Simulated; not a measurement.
# C6H3FZr at 12 levels of theory: results, times and hardware

C6H3FZr (SMILES C#[C][Zr]([F])([C]#C)[C]#C) has 11 atoms, and is taken here as neutral and with spin multiplicity 1. A run at the CCSD(T)/def2-SVP level (144 basis functions) took 42 s, on 4 threads of an Arm Neoverse V2. Every run below took under a minute.

Neighbour distances: Zr–F 1.88 Å, Zr–C 2.17 Å, C–C 1.22 Å, C–H 1.07 Å. Single points, computed with an electronic-structure code. Settings: core potential. Each one ran with 4 threads of an Arm Neoverse V2.

| Method | Basis | Energy (hartree) | Correlation energy (hartree) | HOMO–LUMO gap (eV) | Dipole (D) | Wall time | Notes |
| --- | --- | --- | --- | --- | --- | --- | --- |
| LDA | def2-TZVPP (315 functions) | −374.49465 | – | 3.69 | – | 2.1 s |  |
| revPBE-D4 | def2-TZVPP (315 functions) | −377.36245 | – | 3.76 | – | 3.5 s |  |
| B97M-V | def2-TZVPP (315 functions) | −377.37913 | – | 4.11 | – | 17 s |  |
| r²SCAN-D4 | def2-TZVPP (315 functions) | −377.23436 | – | 4.11 | 1.55 | 9.0 s | also forces |
| HF | def2-mTZVP (175 functions) | −374.95462 | – | – | 1.98 | 2.0 s | no search from other starts; also forces |
| HSE06-D4 | def2-TZVPP (315 functions) | −376.97161 | – | 4.89 | – | 6.0 s |  |
| PBE0-D4 | def2-TZVPP (315 functions) | −376.98986 | – | 5.65 | – | 5.5 s |  |
| ωB97X-V | def2-TZVPP (315 functions) | −377.24511 | – | 10.04 | – | 14 s |  |
| B2PLYP | def2-TZVPP (315 functions) | −377.06491 | – | – | – | 12 s | 7 frozen orbitals |
| MP2 | def2-TZVPP (315 functions) | −376.47970 | −1.48014 | – | – | 7.5 s | 7 frozen orbitals |
| RPA@PBE | def2-TZVPP (315 functions) | −377.18709 | −2.28772 | – | – | 12 s | 7 frozen orbitals |
| CCSD(T) | def2-SVP (144 functions) | −375.84105 | −1.24740 | – | – | 42 s | 7 frozen orbitals |

At the same numerical settings on the same kind of machine, B2PLYP/def2-TZVPP took about 5.5 times as long as LDA/def2-TZVPP, MP2/def2-TZVPP about 3.6 times and RPA@PBE/def2-TZVPP about 5.7 times. No ratio to LDA/def2-TZVPP is drawn for r²SCAN-D4/def2-TZVPP or CCSD(T)/def2-SVP, since the runs differ in settings.

The CCSD(T)/def2-SVP run was launched with `dft run in.yaml --threads 4 --pin off --events-out ev --progress --plain --max-ram 11315MiB`.

Each time is the wall time of a single run on a host shared with other jobs, which makes it rough. The times of the program are those of a development build of December 2026. Unless noted, its times include a search for a lower state from other starts. Results belong to these settings; their convergence is not shown here.
